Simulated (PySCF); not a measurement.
# How long does PBE0 take for C6H12O?

C6H12O (SMILES CC(C)CCC=O) has 19 atoms, and is taken here as neutral and with spin multiplicity 1. An NMR calculation at the PBE0/pcSseg-1 level (179 basis functions) finished in 43 s in PySCF, on 1 thread of an Arm Neoverse N1. Every run below took under five minutes.

Neighbour distances: C–O 1.20 Å, C–C 1.50 to 1.53 Å, C–H 1.09 to 1.11 Å. NMR calculations with field gradients, run with PySCF 2.14.0 (with in-house routines). Settings: pcSseg-1 (179 functions); density fitting. Each run used 1 thread of an Arm Neoverse N1.
- OLYP (also a triplet excitation): 72 s; mean C shielding 122.0 ppm, mean H shielding 29.60 ppm, HOMO–LUMO gap 4.14 eV
- PBE0: 43 s; mean C shielding 125.1 ppm, mean H shielding 29.64 ppm, HOMO–LUMO gap 6.90 eV

No cost ratio is given, since the runs differ in settings.

Each time is the wall time of a single run on a host shared with other jobs, which makes it rough. Results belong to these settings; their convergence is not shown here.
